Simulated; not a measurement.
# Timings for CH9BOSi3: r²SCAN, CCSD(T) and more

CH9BOSi3 (SMILES B[SiH2][SiH]([SiH3])C=O) has 15 atoms, and is taken here as neutral and with spin multiplicity 1. A run at the CCSD(T)/def2-SVP level (141 basis functions) took 55 s, on 2 threads of an Intel Xeon at 2.5 GHz (Skylake/Cascade Lake).

Neighbour distances include: Si–Si 2.36 Å, Si–C 1.92 Å, B–Si 2.02 Å, C–O 1.18 Å. Single points, run with an electronic-structure code. Each run used 2 threads of an Intel Xeon at 2.5 GHz (Skylake/Cascade Lake).

| Method | Basis | Energy (hartree) | Correlation energy (hartree) | Wall time | Notes |
| --- | --- | --- | --- | --- | --- |
| MP2 | def2-TZVPP (345 functions) | −1010.32916 | −0.88320 | 44 s | 18 frozen orbitals |
| CCSD(T) | def2-SVP (141 functions) | −1009.79959 | −0.82554 | 55 s | 18 frozen orbitals |

No cost ratio is given, since the runs differ in settings.

Another geometry was used too. Neighbour distances include: Si–Si 2.32 to 2.38 Å, Si–C 1.91 Å, B–Si 1.97 Å, C–O 1.19 Å. Single point, run with an electronic-structure code. Settings: def2-SVP (141 functions); no search from other starts. r²SCAN-D4 took 9.0 s on 2 threads of an Intel Xeon at 2.5 GHz (Skylake/Cascade Lake). Result: energy −1011.45460 hartree, HOMO–LUMO gap 3.75 eV.

The CCSD(T)/def2-SVP run was launched with `dft run input.yaml --threads 2 --pin off --max-ram 5220MiB --events-out events.jsonl --progress --plain --runs-dir runs`.

Times are wall-clock times, each measured once on a shared host, where other jobs can slow it. The program was a development build of December 2026, and later builds may differ in speed. Unless noted, its times include a search for a lower state from other starts. The results hold for the settings shown, and need not be converged.
